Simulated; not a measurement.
CH4BNOSi: results and run times by method

CH4BNOSi (SMILES N=C1OB1[SiH3]) has 9 atoms, and is taken here as neutral and with spin multiplicity 1. A run at the CCSD(T)/def2-TZVPP level (222 basis functions) needed 78 s, on 2 threads of an Intel Xeon 6975P-C (Granite Rapids). Every run below took under five minutes.

Neighbour distances include: B–Si 2.00 Å, C–O 1.43 Å, C–N 1.24 Å, B–O 1.36 Å. Single points, computed with an electronic-structure code. Each run used 2 threads of an Intel Xeon 6975P-C (Granite Rapids).

Method      Basis                       Energy (hartree)  Correlation energy (hartree)  HOMO–LUMO gap (eV)  Dipole (D)  Wall time  Notes
LDA         def2-TZVPP (222 functions)  −482.09247        –                             3.06                –           0.90 s
revPBE-D4   def2-TZVPP (222 functions)  −484.78561        –                             3.19                –           1.3 s
B97M-V      def2-TZVPP (222 functions)  −484.78587        –                             3.70                –           4.5 s
r²SCAN-D4   def2-TZVPP (222 functions)  −484.74629        –                             3.59                2.93        2.6 s      also forces
HSE06-D4    def2-TZVPP (222 functions)  −484.51640        –                             4.68                –           2.2 s
PBE0-D4     def2-TZVPP (222 functions)  −484.53326        –                             5.47                –           2.0 s
r²SCAN0-D4  def2-TZVPP (222 functions)  −484.71139        –                             5.74                –           2.8 s
B2PLYP      def2-TZVPP (222 functions)  −484.60748        –                             –                   –           3.7 s      9 frozen orbitals
MP2         def2-QZVPP (418 functions)  −484.04559        −0.85733                      –                   –           15 s       9 frozen orbitals
RPA@PBE     def2-TZVPP (222 functions)  −484.41759        −1.30917                      –                   –           3.7 s      9 frozen orbitals
CCSD(T)     def2-TZVPP (222 functions)  −484.03984        −0.86917                      –                   –           78 s       9 frozen orbitals

On like hardware and at like settings, B2PLYP/def2-TZVPP took about 2.8 times as long as revPBE-D4/def2-TZVPP, RPA@PBE/def2-TZVPP about 2.8 times and CCSD(T)/def2-TZVPP about 60 times. No ratio to revPBE-D4/def2-TZVPP is drawn for r²SCAN-D4/def2-TZVPP or MP2/def2-QZVPP, since the runs differ in settings.

The CCSD(T)/def2-TZVPP run was launched with:
    dft run in.yaml --threads 2 --pin off --events-out ev --progress --plain --max-ram 4352MiB

Each time is the wall time of a single run on a host shared with other jobs, which makes it rough. The times of the program are those of a development build of December 2026. Unless noted, its times include a search for a lower state from other starts. The results hold for the settings shown, and need not be converged.
